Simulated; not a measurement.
# The cost of calculations on YC6

The system is a crystal of composition YC6. A run at the r²SCAN level (7 atoms, 12×12×8 k mesh) took 95 s, on 1 thread of an Intel Xeon Platinum 8375C (Ice Lake). Every run below took under five minutes.

Cell: 7 atoms, space group P6/mmm, edges of 4.324, 4.324 and 4.443 Å, angles of 90°, 90° and 120°, 10.28 Å³ per atom. Single points with forces, stress, bands on a path, DOS, Bader charges, populations and fields on a grid, run with an electronic-structure code. Settings: a 12×12×8 k mesh; no spin polarisation. Each run used 1 thread of an Intel Xeon Platinum 8375C (Ice Lake).
- LDA (plane waves to 420 eV with PAW): 60 s; no gap, pressure −5.6 GPa, largest force 0.080 eV/Å
- PBE-D3(BJ) (plane waves to 420 eV with PAW): 77 s; no gap, pressure 0.0 GPa, largest force 0.000 eV/Å
- r²SCAN (plane waves to 500 eV with PAW): 95 s; no gap, pressure 0.4 GPa, largest force 0.030 eV/Å

No ratio to PBE-D3(BJ) is drawn for r²SCAN, since the runs differ in settings.

The r²SCAN run was launched with `dft run input.yaml --threads 1 --pin off --max-ram 2560MiB --backend cpu --events-out ev --progress --plain --runs-dir out`.

Each time is the wall time of a single run on a shared host, where other jobs can slow it. The program was a development build of December 2026, and later builds may differ in speed. The results hold for the settings shown, and need not be converged.
